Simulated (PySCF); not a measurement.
# What CAM-B3LYP and PBE0 cost for C5H4F3NO

C5H4F3NO (SMILES [H]N=CC=CC(=O)C(F)(F)F) has 14 atoms, and is taken here as neutral and with spin multiplicity 1. An NMR calculation at the PBE0/pcSseg-1 level (190 basis functions) finished in 25 s in PySCF, on 1 thread of an Intel Xeon 6975P-C (Granite Rapids). Every run below took under a minute.

Neighbour distances include: C–F 1.33 to 1.34 Å, C–O 1.20 Å, C–N 1.26 Å, C–C 1.34 to 1.56 Å. NMR calculations with field gradients, run with PySCF 2.14.0 (with in-house routines). Settings: density fitting. Hardware for each run: 1 thread of an Intel Xeon 6975P-C (Granite Rapids).

| Method | Basis | Mean C shielding (ppm) | Mean H shielding (ppm) | HOMO–LUMO gap (eV) | Wall time | Notes |
| --- | --- | --- | --- | --- | --- | --- |
| CAM-B3LYP | 6-31G (98 functions) | 54.0 | 23.37 | 7.49 | 12 s |  |
| PBE0 | pcSseg-1 (190 functions) | 34.2 | 22.35 | 5.09 | 25 s | also fields on a grid |

No cost ratio is given, since the runs differ in settings.

Times are wall-clock times, each measured once on a shared host, where other jobs can slow it. The results hold for the settings shown, and need not be converged.
